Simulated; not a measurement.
# Timings for CH5AlOTe: r²SCAN and PBE0

CH5AlOTe (SMILES [CH3][Al]([OH])[TeH]) has 9 atoms, and is taken here as neutral and with spin multiplicity 3, which need not be its ground state. A run at the PBE0/def2-TZVPD level (224 basis functions) finished in 22 s, on 2 threads of an Intel Xeon 6975P-C (Granite Rapids).

Neighbour distances include: Al–Te 2.55 Å, Al–O 1.70 Å, Al–C 1.94 Å, Te–H 1.67 Å. Single point, computed with an electronic-structure code. Settings: def2-TZVPD (224 functions); unrestricted; core potential. PBE0 took 22 s on 2 threads of an Intel Xeon 6975P-C (Granite Rapids). Result: energy −626.56972 hartree.

Another geometry was used too. Neighbour distances include: Al–Te 2.53 Å, Al–O 1.65 Å, Al–C 1.99 Å, Te–H 1.65 Å. Single point, run with an electronic-structure code. Settings: def2-SVP (97 functions); unrestricted; no search from other starts; core potential. r²SCAN-D4 took 3.3 s on 2 threads of an Intel Xeon 6975P-C (Granite Rapids). Result: energy −626.56875 hartree.

The PBE0/def2-TZVPD run was launched with `dft run input.yaml --threads 2 --pin off --max-ram 4350MiB --events-out events.jsonl --progress --plain --runs-dir runs`.

Times are wall-clock times, each measured once on a shared host, where other jobs can slow it. The program was a development build of December 2026, and later builds may differ in speed. Unless noted, its times include a search for a lower state from other starts. The results hold for the settings shown, and need not be converged.
